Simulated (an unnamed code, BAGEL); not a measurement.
# Timings for BPH3F3: HF and r²SCAN

BPH3F3 has 8 atoms, and is taken here as neutral and with spin multiplicity 3, which need not be its ground state. A run at the r²SCAN-D4/def2-SVP level (89 basis functions) needed 9.0 s in the unnamed code, on 2 threads of an AMD EPYC (Zen 3). Every run below took under ten seconds.

Neighbour distances: B–P 2.36 Å, B–F 1.33 Å, P–H 1.38 Å. Single point, computed with the unnamed code. Settings: def2-SVP (89 functions); unrestricted; no search from other starts. r²SCAN-D4 took 9.0 s on 2 threads of an AMD EPYC (Zen 3). Result: energy −666.92843 hartree.

Neighbour distances: B–P 2.36 Å, B–F 1.33 Å, P–H 1.38 Å. Single point, computed with BAGEL 1.2.2. Settings: 6-31G* (80 functions); restricted open-shell; density fitting with qzvpp-jkfit. HF took 9.6 s on 1 thread of an Arm Neoverse N1. Result: energy −665.37305 hartree, dipole 2.02 D.

The r²SCAN-D4/def2-SVP run was launched with `dft run input.yaml --threads 2 --pin off --max-ram 4350MiB --events-out events.jsonl --progress --plain --runs-dir runs`.

Times are wall-clock times, each measured once on a host shared with other jobs, which makes it rough. The unnamed code was a development build of December 2026, and later builds may differ in speed. The results hold for the settings shown, and need not be converged.
